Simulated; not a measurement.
# The cost of calculations on NaSiH2Br

NaSiH2Br has 5 atoms, and is taken here as neutral and with spin multiplicity 1. A run at the CCSD(T)/def2-TZVPP level (150 basis functions) needed 52 s, on 2 threads of an Intel Xeon at 2.5 GHz (Skylake/Cascade Lake). Every run below took under a minute.

Neighbour distances: Si–Br 2.45 Å, Na–Br 2.77 Å, Na–Si 2.74 Å, Si–H 1.51 Å. Single points, computed with an electronic-structure code. Each one ran with 2 threads of an Intel Xeon at 2.5 GHz (Skylake/Cascade Lake).
- PBE0 (def2-TZVPD, 153 functions; also forces): 7.2 s; energy −3026.67313 hartree, HOMO–LUMO gap 3.90 eV, dipole 7.27 D
- CCSD(T) (def2-TZVPP, 150 functions; 15 frozen orbitals): 52 s; energy −3025.04390 hartree, correlation energy −0.62228 hartree

No cost ratio is given, since the runs differ in settings.

Another geometry was used too. Neighbour distances: Si–Br 2.44 Å, Na–Br 2.87 Å, Na–Si 2.73 Å, Si–H 1.47 Å. Single point, run with an electronic-structure code. Settings: def2-SVP (75 functions); no search from other starts. r²SCAN-D4 took 3.3 s on 2 threads of an Intel Xeon at 2.5 GHz (Skylake/Cascade Lake). Result: energy −3026.65808 hartree.

The CCSD(T)/def2-TZVPP run was launched with `dft run input.yaml --threads 2 --pin off --max-ram 4350MiB --events-out events.jsonl --progress --plain --runs-dir runs`.

Times are wall-clock times, each measured once on a host shared with other jobs, which makes it rough. The program was a development build of December 2026, and later builds may differ in speed. Unless noted, its times include a search for a lower state from other starts. The results hold for the settings shown, and need not be converged.
